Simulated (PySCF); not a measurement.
# The cost of calculations on C3H3GaN4

C3H3GaN4 (SMILES N#[C][Ga-]([NH3+])([C]#N)[C]#N) has 11 atoms, and is taken here as neutral and with spin multiplicity 1. An NMR calculation at the PBE0/pcSseg-1 level (175 basis functions) finished in 15 s in PySCF, on 1 thread of an Arm Neoverse V2.

Neighbour distances: Ga–N 2.07 Å, Ga–C 1.94 Å, C–N 1.16 Å, N–H 1.02 Å. NMR calculation, computed with PySCF 2.14.0 (with in-house routines). Settings: pcSseg-1 (175 functions); density fitting. PBE0 took 15 s on 1 thread of an Arm Neoverse V2. Result: mean C shielding 59.2 ppm, mean H shielding 28.98 ppm, HOMO–LUMO gap 8.06 eV.

The geometry is the same as above. Single point, run with PySCF 2.14.0 (with in-house routines). Settings: ma-def2-SVP (177 functions); density fitting. ωB97X-D3(BJ) took 9.1 s on 1 thread of an Arm Neoverse V2. Result: energy −2259.59745 hartree, HOMO–LUMO gap 12.27 eV, dipole 7.09 D.

Times are wall-clock times, each measured once on a host shared with other jobs, which makes it rough. The results hold for the settings shown, and need not be converged.
